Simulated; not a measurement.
# FeO3: results and run times by method

FeO3 has 4 atoms, and is taken here as neutral and with spin multiplicity 1. A run at the MP2/def2-TZVP level (138 basis functions) needed 54 s, on 4 threads of an Intel Xeon at 2.5 GHz, building on an earlier run.

Neighbour distances: Fe–O 1.52 to 1.63 Å, O–O 1.24 Å. Single points, run with an electronic-structure code. Settings: no search from other starts. Hardware for each run: 4 threads of an Intel Xeon at 2.5 GHz.

| Method | Basis | Energy (hartree) | Correlation energy (hartree) | HOMO–LUMO gap (eV) | Dipole (D) | Wall time | Notes |
| --- | --- | --- | --- | --- | --- | --- | --- |
| BLYP-D4 | def2-TZVP (138 functions) | −1489.41016 | – | – | – | 1.6 s | started from an earlier run |
| PBE-D4 | def2-TZVP (138 functions) | −1488.89930 | – | – | – | 1.6 s | started from an earlier run |
| B97M-V | def2-TZVP (138 functions) | −1488.92757 | – | – | – | 7.5 s | started from an earlier run |
| r²SCAN-D4 | def2-TZVP (138 functions) | −1489.18202 | – | – | 0.61 | 3.5 s | started from an earlier run; also forces |
| HF | STO-3G (33 functions) | −1470.05074 | – | 8.16 | – | 13 s |  |
| HSE06-D4 | def2-TZVP (138 functions) | −1488.77888 | – | 2.08 | – | 2.5 s | started from an earlier run |
| LC-ωPBE | def2-TZVP (138 functions) | −1488.90795 | – | 7.39 | – | 4.8 s | started from an earlier run |
| PBE0-D4 | def2-TZVP (138 functions) | −1488.79291 | – | 2.84 | – | 3.4 s | started from an earlier run |
| MP2 | def2-TZVP (138 functions) | −1488.03438 | −1.42876 | – | – | 54 s | 8 frozen orbitals; started from an earlier run |

No ratio to PBE-D4/def2-TZVP is drawn for the higher levels, because of different settings or a start from an earlier run.

The MP2/def2-TZVP run was launched with `dft run in.yaml --threads 4 --pin off --events-out ev --progress --plain --max-ram 3916MiB`.

Each time is the wall time of a single run on a host shared with other jobs, which makes it rough. The program was a development build of December 2026, and later builds may differ in speed. The results hold for the settings shown, and need not be converged.
